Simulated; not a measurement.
# TaHOClF3: results and run times by method

TaHOClF3 has 7 atoms, and is taken here with a charge of +1 and with spin multiplicity 2. A run at the r²SCANh-D4/def2-TZVP level (207 basis functions) took 44 s, on 4 threads of an AMD EPYC 7B13 (Zen 3). Every run below took under a minute.

Neighbour distances: Ta–Cl 2.29 Å, Ta–F 1.86 to 1.88 Å, Ta–O 1.87 Å, O–H 0.95 Å. Single points, computed with an electronic-structure code. Settings: unrestricted; core potential. Hardware for each run: 4 threads of an AMD EPYC 7B13 (Zen 3).
- PBEsol (def2-TZVPP, 236 functions): 14 s; energy −890.28309 hartree
- r²SCANh-D4 (def2-TZVP, 207 functions; also forces): 44 s; energy −892.46591 hartree

No cost ratio is given, since the runs differ in settings.

The r²SCANh-D4/def2-TZVP run was launched with `dft run in.yaml --threads 4 --pin off --events-out ev --progress --plain --max-ram 10444MiB`.

Each time is the wall time of a single run on a shared host, where other jobs can slow it. The times of the program are those of a development build of December 2026. Unless noted, its times include a search for a lower state from other starts. The results hold for the settings shown, and need not be converged.
